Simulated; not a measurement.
# Timings for Y2Zr6O15: PBE, r²SCAN and more

The system is a periodic cell of composition Y2Zr6O15. A relaxation of cell and atoms at the r²SCAN level (23 atoms, 2×4×4 k mesh) finished in 3.6 min, on 8 threads of an Intel Xeon Platinum 8259CL (Cascade Lake). Every run below took under five minutes.

Starting cell: 23 atoms, space group Cmm2, edges of 10.125, 5.062 and 5.062 Å, angles of 90°, 11.28 Å³ per atom. Relaxations of cell and atoms, computed with an electronic-structure code. Settings: a 2×4×4 k mesh; no spin polarisation.
- PBE (plane waves to 420 eV with PAW (an earlier set)): 1.8 min on 8 threads of an AMD EPYC 7R43 (Zen 3); relaxed volume 12.28 Å³/atom, gap 2.87 eV
- PBEsol (plane waves to 420 eV with PAW (an earlier set)): 2.0 min on 8 threads of an AMD EPYC 7R43 (Zen 3); relaxed volume 11.89 Å³/atom, gap 2.83 eV
- r²SCAN (plane waves to 500 eV with PAW (an earlier set)): 3.6 min on 8 threads of an Intel Xeon Platinum 8259CL (Cascade Lake); relaxed volume 12.10 Å³/atom, gap 3.34 eV

No ratio to PBE is drawn for r²SCAN, since the runs differ in hardware and settings.

The r²SCAN run was launched with `dft run input.yaml --threads 8 --pin off --max-ram 24576MiB --backend cpu --events-out ev --progress --plain --runs-dir out`.

Times are wall-clock times, each measured once on a shared host, where other jobs can slow it. The program was a development build of December 2026, and later builds may differ in speed. Gaps are read on the k mesh, which can miss the band edges. Results belong to these settings; their convergence is not shown here.
